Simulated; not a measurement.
MgSi15C16: results and run times by method

The system is a supercell of composition MgSi15C16 with a charge of −2 per cell. A run at the HSE06 level (32 atoms, 1×1×1 shifted k mesh) took 12 s, on one NVIDIA H100 GPU and 2 threads of an AMD EPYC 7R13 (Zen 3), building on an earlier run. Every run below took under a minute.

Cell: 32 atoms, edges of 7.586 Å, angles of 109.5°, 10.50 Å³ per atom. Single points with forces, run with an electronic-structure code. Settings: a 1×1×1 shifted k mesh; no spin polarisation. Each run used one NVIDIA H100 GPU and 2 threads of an AMD EPYC 7R13 (Zen 3).

Method  Basis                         Gap (eV)  Largest force (eV/Å)  Wall time  Notes
PBE     PAW (an earlier set), 550 eV  3.22      0.009                 10 s
r²SCAN  PAW (an earlier set), 500 eV  3.67      0.083                 11 s
HSE06   PAW (an earlier set), 420 eV  –         0.064                 12 s       started from an earlier run; also populations and analysis of states

No ratio to PBE is drawn for r²SCAN or HSE06, since the runs differ in settings. At one k point in this cell, the results of HSE06 may be off.

Each time is the wall time of a single run on a shared host, where other jobs can slow it. Other jobs may have used the GPU too. The program was a development build of December 2026, and later builds may differ in speed. Gaps lie between the cell's highest filled and lowest empty level on the k mesh. The 1×1×1 mesh is coarse, and a denser one would cost more. The results hold for the settings shown, and need not be converged.
